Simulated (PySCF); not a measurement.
# C5H3F3O at 2 levels of theory: results, times and hardware

C5H3F3O (SMILES C#CC(=C)OC(F)(F)F) has 12 atoms, and is taken here as neutral and with spin multiplicity 1. An NMR calculation at the PBE0/pcSseg-1 level (168 basis functions) finished in 22 s in PySCF, on 1 thread of an Arm Neoverse V2. Every run below took under a minute.

Neighbour distances: C–F 1.33 to 1.34 Å, C–O 1.32 to 1.41 Å, C–C 1.20 to 1.41 Å, C–H 1.05 to 1.07 Å. NMR calculations with field gradients, run with PySCF 2.14.0 (with in-house routines). Settings: density fitting. Each run used 1 thread of an Arm Neoverse V2.

| Method | Basis | Mean C shielding (ppm) | Mean H shielding (ppm) | HOMO–LUMO gap (eV) | Wall time | Notes |
| --- | --- | --- | --- | --- | --- | --- |
| B97-2 | IGLO-II (216 functions) | 79.5 | 27.70 | 5.88 | 23 s |  |
| PBE0 | pcSseg-1 (168 functions) | 74.1 | 26.93 | 6.20 | 22 s | also fields on a grid |

No cost ratio is given, since the runs differ in settings.

Each time is the wall time of a single run on a host shared with other jobs, which makes it rough. Results belong to these settings; their convergence is not shown here.
